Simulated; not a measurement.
# What r²SCAN and PBE0 cost for InSiH2OF

InSiH2OF (SMILES F[SiH2][O][In]) has 6 atoms, and is taken here as neutral and with spin multiplicity 3, which need not be its ground state. A run at the PBE0/def2-TZVPD level (197 basis functions) finished in 23 s, on 2 threads of an Intel Xeon 6975P-C (Granite Rapids). Every run below took under a minute.

Neighbour distances: In–O 2.06 Å, Si–F 1.63 Å, Si–O 1.62 Å, Si–H 1.49 Å. Single point, run with an electronic-structure code. Settings: def2-TZVPD (197 functions); unrestricted; core potential. PBE0 took 23 s on 2 threads of an Intel Xeon 6975P-C (Granite Rapids). Result: energy −655.71449 hartree.

Another geometry was used too. Neighbour distances: In–O 2.04 Å, Si–F 1.62 Å, Si–O 1.59 Å, Si–H 1.46 Å. Single point, computed with an electronic-structure code. Settings: def2-SVP (82 functions); unrestricted; no search from other starts; core potential. r²SCAN-D4 took 4.2 s on 2 threads of an Intel Xeon 6975P-C (Granite Rapids). Result: energy −655.63729 hartree.

The PBE0/def2-TZVPD run was launched with `dft run input.yaml --threads 2 --pin off --max-ram 4350MiB --events-out events.jsonl --progress --plain --runs-dir runs`.

Times are wall-clock times, each measured once on a host shared with other jobs, which makes it rough. The program was a development build of December 2026, and later builds may differ in speed. Unless noted, its times include a search for a lower state from other starts. Results belong to these settings; their convergence is not shown here.
